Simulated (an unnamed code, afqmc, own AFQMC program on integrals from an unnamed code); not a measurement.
# How long does CCSD(T) take for C2Al?

C2Al has 3 atoms, and is taken here as neutral and with spin multiplicity 4, which need not be its ground state. A run at the CCSD(T)/def2-QZVPP level (184 basis functions) needed 43 s in the unnamed code, on one NVIDIA H100 GPU and 1 thread of an AMD EPYC 7R13 (Zen 3).

Neighbour distances: Al–C 1.88 Å, C–C 1.24 Å. Single points, computed with the unnamed code.

| Method | Basis | Energy (hartree) | Correlation energy (hartree) | Wall time | Hardware | Notes |
| --- | --- | --- | --- | --- | --- | --- |
| LDA | cc-pVDZ (46 functions) | −316.58151 | – | 3.6 s | 1 thread, AMD EPYC | unrestricted |
| PBE | cc-pVDZ (46 functions) | −318.12598 | – | 7.5 s | 1 thread, AMD EPYC | unrestricted |
| r²SCAN | cc-pVDZ (46 functions) | −318.29626 | – | 14 s | 1 thread, AMD EPYC | unrestricted |
| HF | cc-pVDZ (46 functions) | −317.44615 | – | 4.3 s | 1 thread, AMD EPYC | unrestricted |
| B3LYP | cc-pVDZ (46 functions) | −318.37555 | – | 3.3 s | 1 thread, AMD EPYC | unrestricted |
| PBE0 | cc-pVDZ (46 functions) | −318.15153 | – | 3.3 s | 1 thread, AMD EPYC | unrestricted |
| ωB97M-V | cc-pVDZ (46 functions) | −318.30950 | – | 11 s | 1 thread, AMD EPYC | unrestricted |
| B2PLYP | cc-pVDZ (46 functions) | −318.16213 | – | 8.5 s | 1 thread, AMD EPYC | 7 frozen orbitals; unrestricted |
| MP2 | cc-pVDZ (46 functions) | −317.67372 | −0.25025 | 0.49 s | 1 thread, AMD EPYC | 7 frozen orbitals; restricted open-shell; no search from other starts |
| RPA@PBE | cc-pVDZ (46 functions) | −317.82421 | −0.41724 | 11 s | 1 thread, AMD EPYC | 7 frozen orbitals; unrestricted |
| CCSD(T) | cc-pVDZ (46 functions) | −317.70555 | −0.25940 | 15 s | 1 thread, AMD EPYC | 7 frozen orbitals; unrestricted |
| CCSD(T) | def2-QZVPP (184 functions) | −317.80952 | −0.32740 | 43 s | 1 × NVIDIA H100 + 1 thread, AMD EPYC 7R13 (Zen 3) | 7 frozen orbitals; unrestricted |
| CCSDT(Q) | cc-pVDZ (46 functions) | −317.70940 | −0.26325 | 63 s | 1 thread, AMD EPYC | 7 frozen orbitals; unrestricted |

No ratio to PBE/cc-pVDZ is drawn for the higher levels, because of different hardware or settings or searches for a lower state. ⟨S²⟩ of the unrestricted determinant reaches 4.23, against 3.75 for a pure spin state. CCSDT(Q)/cc-pVDZ lies 3.85 millihartree below CCSD(T)/cc-pVDZ. The T1 diagnostic reaches 0.073, so coupled cluster is less dependable here than usual.

The geometry is the same as above. Single point, computed with afqmc (an in-house AFQMC program). Settings: cc-pVDZ (46 functions); unrestricted; 11 correlated electrons; integrals made beforehand. AFQMC/CISD (phaseless, with the CISD trial state; statistical error 0.94 millihartree) result: energy −317.70733 hartree.

The CCSD(T)/def2-QZVPP run was launched with `dft run in.yaml --threads 1 --pin off --events-out ev --progress --plain --max-ram 24576MiB --backend cuda --devices 0, --max-vram 18GiB`.

Times are wall-clock times, each measured once on a shared host, where other jobs can slow it. Other jobs may have used the GPU too. The times of the unnamed code are those of a development build of December 2026. Unless noted, its times include a search for a lower state from other starts. The results hold for the settings shown, and need not be converged.
